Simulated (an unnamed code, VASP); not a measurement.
# How long does r²SCAN take for MgCAs2?

The system is a crystal of composition MgCAs2. A relaxation of cell and atoms at the r²SCAN+rVV10 level (8 atoms, 8×4×4 k mesh) needed 2.7 min in the unnamed code, on 4 threads of an AMD EPYC (Zen 3).

Starting cell: 8 atoms, space group Pmn2_1, edges of 3.326, 7.874 and 5.184 Å, angles of 90°, 16.97 Å³ per atom. Relaxation of cell and atoms, run with the unnamed code. Settings: plane waves to 500 eV with PAW; an 8×4×4 k mesh; no spin polarisation. r²SCAN+rVV10 took 2.7 min on 4 threads of an AMD EPYC (Zen 3). Result: relaxed volume 16.98 Å³/atom, no gap.

The cell is the same as at the start above. Single point with forces, stress and fields on a grid, computed with VASP 6.6.1. Settings: plane waves to 600 eV with PAW (As, C, Mg); a 6×4×4 k mesh; no spin polarisation; PBEsol. Result: no gap, pressure 0.4 GPa, largest force 0.079 eV/Å.

The r²SCAN+rVV10 run was launched with `dft run input.yaml --threads 4 --pin off --max-ram 4608MiB --backend cpu --events-out ev --progress --plain --runs-dir out`.

Each time is the wall time of a single run on a host shared with other jobs, which makes it rough. The unnamed code was a development build of December 2026, and later builds may differ in speed. The results hold for the settings shown, and need not be converged.
